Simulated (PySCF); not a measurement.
# What PW91 and PBE0 cost for C6H9NSi

C6H9NSi (SMILES C#CC(=N[SiH3])C1CC1) has 17 atoms, and is taken here as neutral and with spin multiplicity 1. A TDDFT calculation at the PBE0/def2-SVPD level (236 basis functions) took 38 s in PySCF, on 1 thread of an Arm Neoverse V2. Every run below took under a minute.

Neighbour distances include: Si–N 1.71 Å, C–N 1.26 Å, C–C 1.20 to 1.51 Å, Si–H 1.46 to 1.47 Å. TDDFT calculations with polarisability, computed with PySCF 2.14.0 (with in-house routines). Settings: def2-SVPD (236 functions); density fitting. Hardware for each run: 1 thread of an Arm Neoverse V2.

| Method | Lowest singlet excitation (eV) | HOMO–LUMO gap (eV) | Wall time | Notes |
| --- | --- | --- | --- | --- |
| PW91 | 3.39 | 3.21 | 42 s | 3 singlets |
| PBE0 | 3.80 | 5.60 | 38 s | 6 singlets; continuum solvent, chloroform |

No ratio is drawn from the two times, since the runs differ in settings.

Each time is the wall time of a single run on a host shared with other jobs, which makes it rough. The results hold for the settings shown, and need not be converged.
